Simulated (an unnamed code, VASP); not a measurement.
# W15GaSe32 at 2 levels of theory: results, times and hardware

The system is a slab of composition W15GaSe32. A run at the HSE06 level (48 atoms, 1×1×1 k mesh) needed 2.2 min in the unnamed code, on one NVIDIA GB300 GPU and 8 threads of an Arm Neoverse V2.

Cell: 48 atoms, edges of 13.081, 13.081 and 18.000 Å, angles of 90°, 90° and 120°. Single point with forces, populations and analysis of states, computed with the unnamed code. Settings: plane waves to 420 eV with PAW; a 1×1×1 k mesh; spin-polarised. HSE06 took 2.2 min on one NVIDIA GB300 GPU and 8 threads of an Arm Neoverse V2. Result: largest force 0.144 eV/Å.

At one k point in this cell, the results of HSE06 may be off.

The cell is the same as above. Single point with forces, stress and populations, run with VASP 6.6.1. Settings: plane waves to 400 eV with PAW (Ga_d, Se, W_sv); a 1×1×1 k mesh; spin-polarised; PBEsol. Result: largest force 0.070 eV/Å, net moment 2.69 μB.

A busy host probably lengthened the run of PBEsol.

The HSE06 run was launched with `dft run in.yaml --threads 8 --pin off --max-ram 118750MiB --runs-dir r --events-out ev --progress --plain --backend cuda --devices 0,`.

Times are wall-clock times, each measured once on a host shared with other jobs, which makes it rough. Other jobs may have used the GPU too. The times of the unnamed code are those of a development build of December 2026. With spin, its times can include a search for a lower state. Results belong to these settings; their convergence is not shown here.
